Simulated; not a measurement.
# How long does r²SCAN take for C5H6O2?

C5H6O2 (SMILES C#CCCOC=O) has 13 atoms, and is taken here as neutral and with spin multiplicity 1. A run at the r²SCAN-D4/def2-SVP level (128 basis functions) took 2.4 s, on 2 threads of an Intel Xeon at 2.7 GHz.

Neighbour distances: C–O 1.20 to 1.43 Å, C–C 1.20 to 1.53 Å, C–H 1.05 to 1.10 Å. Single points, computed with an electronic-structure code. Each run used 2 threads of an Intel Xeon at 2.7 GHz.
- r²SCAN-D4 (def2-SVP, 128 functions; no search from other starts): 2.4 s; energy −344.06783 hartree
- HF (STO-3G, 41 functions): 0.34 s; energy −338.09356 hartree

No ratio is drawn from the two times, since the runs differ in settings.

The r²SCAN-D4/def2-SVP run was launched with `dft run input.yaml --threads 2 --pin off --max-ram 4350MiB --events-out events.jsonl --progress --plain --runs-dir runs`.

Times are wall-clock times, each measured once on a host shared with other jobs, which makes it rough. The times of the program are those of a development build of December 2026. Unless noted, its times include a search for a lower state from other starts. Results belong to these settings; their convergence is not shown here.
